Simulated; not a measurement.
# SnSiH3OCl: results and run times by method

SnSiH3OCl (SMILES [SiH3][O][Sn][Cl]) has 7 atoms, and is taken here as neutral and with spin multiplicity 3, which need not be its ground state. A run at the CCSD(T)/def2-SVP level (91 basis functions) took 2.0 min, on 1 thread of an Arm Neoverse V1. Every run below took under five minutes.

Neighbour distances: Sn–Cl 2.38 Å, Sn–O 1.96 Å, Si–O 1.64 Å, Si–H 1.49 Å. Single points, run with an electronic-structure code. Settings: def2-SVP (91 functions); unrestricted; core potential. Each run used 1 thread of an Arm Neoverse V1.

| Method | Energy (hartree) | Correlation energy (hartree) | Wall time | Notes |
| --- | --- | --- | --- | --- |
| PBE | −1040.28648 | – | 20 s |  |
| SVWN5 | −1037.17917 | – | 13 s |  |
| r²SCAN | −1040.70646 | – | 41 s |  |
| HF | −1038.12119 | – | 6.3 s |  |
| B3LYP | −1040.82067 | – | 30 s |  |
| PBE0 | −1040.36349 | – | 26 s |  |
| ωB97M-V | −1040.59585 | – | 3.7 min |  |
| B2PLYP | −1040.09927 | – | 29 s | 15 frozen orbitals |
| MP2 | −1038.60666 | −0.48547 | 7.8 s | 15 frozen orbitals |
| RPA@PBE | −1038.89031 | −0.83703 | 45 s | 15 frozen orbitals |
| CCSD(T) | −1038.66099 | −0.53980 | 2.0 min | 15 frozen orbitals |

No ratio to PBE is drawn for the higher levels, because of different settings or searches for a lower state. MP2 gives 90 % of the correlation energy of CCSD(T).

The CCSD(T) run was launched with `dft run input.yaml --threads 1 --pin off --max-ram 2610MiB --events-out events.jsonl --progress --plain --runs-dir runs`.

Times are wall-clock times, each measured once on a shared host, where other jobs can slow it. The times of the program are those of a development build of December 2026. Unless noted, its times include a search for a lower state from other starts. Results belong to these settings; their convergence is not shown here.
